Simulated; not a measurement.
# The cost of calculations on InN2H5

InN2H5 has 8 atoms, and is taken here with a charge of +1 and with spin multiplicity 2. A run at the B3LYP/def2-TZVP level (142 basis functions) needed 6.6 s, on 1 thread of an Arm Neoverse V2. Every run below took under ten seconds.

Neighbour distances: In–N 2.09 Å, In–H 1.68 Å, N–H 1.02 Å. Single points, computed with an electronic-structure code. Settings: def2-TZVP (142 functions); unrestricted; core potential. Hardware for each run: 1 thread of an Arm Neoverse V2.
- PBE: 8.1 s; energy −302.26412 hartree
- HF: 8.7 s; energy −300.79456 hartree
- B3LYP: 6.6 s; energy −302.46432 hartree

No ratio to PBE is drawn for B3LYP, because of searches for a lower state.

The B3LYP run was launched with `dft run input.yaml --threads 1 --pin off --max-ram 3480MiB --events-out events.jsonl --progress --plain --runs-dir runs`.

Each time is the wall time of a single run on a shared host, where other jobs can slow it. The times of the program are those of a development build of December 2026. Unless noted, its times include a search for a lower state from other starts. Results belong to these settings; their convergence is not shown here.
